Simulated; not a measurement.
# C21H15CoO6: results and run times by method

C21H15CoO6 has 43 atoms, and is taken here as neutral and with spin multiplicity 1. A run at the RPA@PBE/def2-SVP level (484 basis functions) took 9.0 s, on one NVIDIA H100 GPU and 4 threads of an AMD EPYC 7R13 (Zen 3), building on an earlier run. Every run below took under a minute.

Neighbour distances: Co–O 1.88 Å, C–O 1.29 Å, C–C 1.39 to 1.47 Å, C–H 1.09 to 1.10 Å. Single points, computed with an electronic-structure code. Settings: no search from other starts; started from an earlier run. Each one ran with one NVIDIA H100 GPU and 4 threads of an AMD EPYC 7R13 (Zen 3).

| Method | Basis | Energy (hartree) | Correlation energy (hartree) | HOMO–LUMO gap (eV) | Dipole (D) | Wall time | Notes |
| --- | --- | --- | --- | --- | --- | --- | --- |
| PBE-D4 | def2-TZVP (972 functions) | −2642.32172 | – | 2.00 | 0.02 | 9.0 s | density fitting; also forces |
| r²SCAN-D4 | def2-TZVP (972 functions) | −2643.31337 | – | 2.59 | – | 9.5 s | density fitting |
| CAM-B3LYP-D4 | def2-TZVP (972 functions) | −2643.45682 | – | 6.35 | – | 11 s | density fitting |
| PBE0-D4 | def2-TZVP (972 functions) | −2642.29936 | – | 4.27 | 0.02 | 11 s | density fitting; also forces |
| ωB97M-V | def2-TZVP (972 functions) | −2643.42169 | – | 8.04 | – | 12 s | density fitting |
| MP2 | def2-SVP (484 functions) | −2637.51988 | −4.18275 | – | – | 10 s | 32 frozen orbitals |
| RPA@PBE | def2-SVP (484 functions) | −2639.46705 | −6.55397 | – | – | 9.0 s | 32 frozen orbitals |

No ratio to PBE-D4/def2-TZVP is drawn for the higher levels, because of different settings or a start from an earlier run.

The RPA@PBE/def2-SVP run was launched with `dft run in.yaml --threads 4 --pin off --events-out ev --progress --plain --max-ram 46080MiB --backend cuda --devices 0, --max-vram 37GiB`.

Times are wall-clock times, each measured once on a host shared with other jobs, which makes it rough. Other jobs may have used the GPU too. The program was a development build of December 2026, and later builds may differ in speed. Results belong to these settings; their convergence is not shown here.
